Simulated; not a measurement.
# What HF and r²SCAN cost for Si3NH7Br

Si3NH7Br (SMILES [SiH2-][SiH](Br)N[SiH3]) has 12 atoms, and is taken here with a charge of −1 and with spin multiplicity 1. A run at the r²SCAN-D4/def2-SVPD level (189 basis functions) needed 6.0 s, on 4 threads of an AMD EPYC (Zen 3). Every run below took under ten seconds.

Neighbour distances include: Si–Br 2.33 Å, Si–Si 2.23 Å, Si–N 1.69 to 1.77 Å, Si–H 1.46 to 1.51 Å. Single points, computed with an electronic-structure code. Each one ran with 4 threads of an AMD EPYC (Zen 3).
- r²SCAN-D4 (def2-SVPD, 189 functions; no search from other starts): 6.0 s; energy −3500.96705 hartree
- HF (STO-3G, 57 functions): 0.77 s; energy −3459.20262 hartree

No cost ratio is given, since the runs differ in settings.

The r²SCAN-D4/def2-SVPD run was launched with `dft run input.yaml --threads 4 --pin off --max-ram 7830MiB --events-out events.jsonl --progress --plain --runs-dir runs`.

Each time is the wall time of a single run on a host shared with other jobs, which makes it rough. The program was a development build of December 2026, and later builds may differ in speed. Unless noted, its times include a search for a lower state from other starts. Results belong to these settings; their convergence is not shown here.
